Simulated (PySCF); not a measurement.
# C4H11OP at 5 levels of theory: results, times and hardware

C4H11OP (SMILES CC[PH](=O)CC) has 17 atoms, and is taken here as neutral and with spin multiplicity 1. An NMR calculation at the CAM-B3LYP/pcSseg-1 level (164 basis functions) needed 22 s in PySCF, on 1 thread of an Arm Neoverse V1. Every run below took under a minute.

Neighbour distances include: P–O 1.50 Å, C–P 1.82 Å, C–C 1.52 Å, P–H 1.43 Å. NMR calculations, run with PySCF 2.14.0 (with in-house routines). Settings: pcSseg-1 (164 functions); density fitting. Each one ran with 1 thread of an Arm Neoverse V1.

| Method | Mean C shielding (ppm) | Mean H shielding (ppm) | HOMO–LUMO gap (eV) | Wall time |
| --- | --- | --- | --- | --- |
| LDA | 164.2 | 29.07 | 6.14 | 28 s |
| PBE | 162.7 | 29.45 | 6.18 | 33 s |
| CAM-B3LYP | 166.3 | 29.66 | 10.71 | 22 s |
| WP04 | 154.2 | 29.91 | 7.92 | 16 s |
| ωB97X-D | 168.5 | 29.72 | 12.17 | 21 s |

No ratio to PBE is drawn for CAM-B3LYP, WP04 or ωB97X-D, because of possibly different loads on the hosts.

Each time is the wall time of a single run on a shared host, where other jobs can slow it. The results hold for the settings shown, and need not be converged.
